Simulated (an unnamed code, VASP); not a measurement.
# The cost of calculations on LuSi2N

The system is a crystal of composition LuSi2N. A run at the r²SCAN level (4 atoms, 10×10×6 k mesh) took 14 s in the unnamed code, on 1 thread of an Intel Xeon 6975P-C (Granite Rapids).

Starting cell: 4 atoms, space group P4mm, edges of 3.936, 3.936 and 5.036 Å, angles of 90°, 19.50 Å³ per atom. Relaxation of cell and atoms, run with VASP 6.6.1. Settings: plane waves to 600 eV with PAW (Lu, N, Si); a 5×5×4 k mesh; no spin polarisation; PBE. Result: relaxed volume 18.36 Å³/atom, no gap.

Another cell: 4 atoms, space group P4mm, edges of 3.329, 3.329 and 5.901 Å, angles of 90°, 16.35 Å³ per atom. Single point with forces and stress, computed with the unnamed code. Settings: plane waves to 500 eV with PAW; a 10×10×6 k mesh; no spin polarisation. r²SCAN took 14 s on 1 thread of an Intel Xeon 6975P-C (Granite Rapids). Result: no gap, pressure −1.8 GPa, largest force 0.233 eV/Å.

The r²SCAN run was launched with `dft run input.yaml --threads 1 --pin off --max-ram 2560MiB --backend cpu --events-out ev --progress --plain --runs-dir out`.

Times are wall-clock times, each measured once on a shared host, where other jobs can slow it. The unnamed code was a development build of December 2026, and later builds may differ in speed. Results belong to these settings; their convergence is not shown here.
